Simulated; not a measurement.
# CH2CuFO2: results and run times by method

CH2CuFO2 (SMILES O[C+](O)[Cu-][F]) has 7 atoms, and is taken here as neutral and with spin multiplicity 1. A run at the r²SCAN-D4/def2-SVP level (97 basis functions) finished in 3.9 s, on 1 thread of an Arm Neoverse V1. Every run below took under ten seconds.

Neighbour distances: Cu–F 1.68 Å, Cu–C 1.86 Å, C–O 1.30 to 1.34 Å, O–H 0.97 to 0.98 Å. Single points, computed with an electronic-structure code. Each run used 1 thread of an Arm Neoverse V1.
- r²SCAN-D4 (def2-SVP, 97 functions; no search from other starts): 3.9 s; energy −1929.52935 hartree
- HF (STO-3G, 40 functions): 2.3 s; energy −1904.49744 hartree

No ratio is drawn from the two times, since the runs differ in settings.

The r²SCAN-D4/def2-SVP run was launched with `dft run input.yaml --threads 1 --pin off --max-ram 2610MiB --events-out events.jsonl --progress --plain --runs-dir runs`.

Times are wall-clock times, each measured once on a shared host, where other jobs can slow it. The program was a development build of December 2026, and later builds may differ in speed. Unless noted, its times include a search for a lower state from other starts. Results belong to these settings; their convergence is not shown here.
